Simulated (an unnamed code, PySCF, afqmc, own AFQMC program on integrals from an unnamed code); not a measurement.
# C2H5: results and run times by method

C2H5 has 7 atoms, and is taken here with a charge of +1 and with spin multiplicity 3, which need not be its ground state. A run at the CCSD(T)/ma-def2-TZVP level (100 basis functions) needed 2.2 min in PySCF, on 1 thread of an Arm Neoverse V1.

Neighbour distances: C–C 1.48 Å, C–H 1.09 to 1.11 Å. Single points, computed with PySCF 2.14.0 (with in-house routines). Settings: ma-def2-TZVP (100 functions); unrestricted. Hardware for each run: 1 thread of an Arm Neoverse V1.

| Method | Energy (hartree) | Correlation energy (hartree) | Wall time | Notes |
| --- | --- | --- | --- | --- |
| OPBE | −78.70616 | – | 3.0 s | density fitting |
| PBE-D3(BJ) | −78.61970 | – | 3.1 s | density fitting |
| TPSS-D3(BJ) | −78.75411 | – | 7.6 s | density fitting |
| HF | −78.16864 | – | 1.0 s | density fitting |
| B3LYP-D3(BJ) | −78.73601 | – | 2.1 s | density fitting |
| PBE0-D3(BJ) | −78.62494 | – | 2.0 s | density fitting |
| MP2 | −78.46609 | −0.29745 | 3.2 s | 2 frozen orbitals |
| CCSD(T) | −78.51616 | −0.34752 | 2.2 min | 2 frozen orbitals |

With matching settings and hardware, CCSD(T) took about 42 times as long as MP2. MP2 gives 86 % of the correlation energy of CCSD(T). The T1 diagnostic reaches 0.066, so coupled cluster is less dependable here than usual.

Another geometry was used too. Neighbour distances: C–C 1.48 Å, C–H 1.08 to 1.10 Å. Single points, computed with the unnamed code. Settings: 6-31G (28 functions); unrestricted. Each one ran with 1 thread of an Intel Xeon 6975P-C (Granite Rapids).

| Method | Energy (hartree) | Correlation energy (hartree) | Notes |
| --- | --- | --- | --- |
| PBE | −78.56889 | – |  |
| r²SCAN | −78.62803 | – |  |
| B3LYP | −78.68041 | – |  |
| B2PLYP | −78.53424 | – | 2 frozen orbitals |
| CCSDT(Q) | −78.30314 | −0.19696 | 2 frozen orbitals |

No ratio to PBE is drawn for the higher levels, because of searches for a lower state. The T1 diagnostic reaches 0.064, so coupled cluster is less dependable here than usual.

The geometry is the same as just above. Single point, run with afqmc (an in-house AFQMC program). Settings: 6-31G (28 functions); unrestricted; 12 correlated electrons; integrals made beforehand. AFQMC/CISD (phaseless, with the CISD trial state; statistical error 0.60 millihartree) result: energy −78.30265 hartree.

The AFQMC/CISD/6-31G run was launched with `afqmc ham --method phaseless --trial cisd --walkers 60 --populations 1 --least-time 40 --time-step 0.005 --steps-per-block 50 --equilibration-blocks 28 --max-blocks 300 --target-error 0.00042 --factor-cut 1e-05 --start spin_pure --seed 8995 --release-times 0.24,0.5,1,1.5 --release-step 0.02 --release-every 4 --taylor-order 6`.

Times are wall-clock times, each measured once on a shared host, where other jobs can slow it. The unnamed code was a development build of December 2026. Results belong to these settings; their convergence is not shown here.
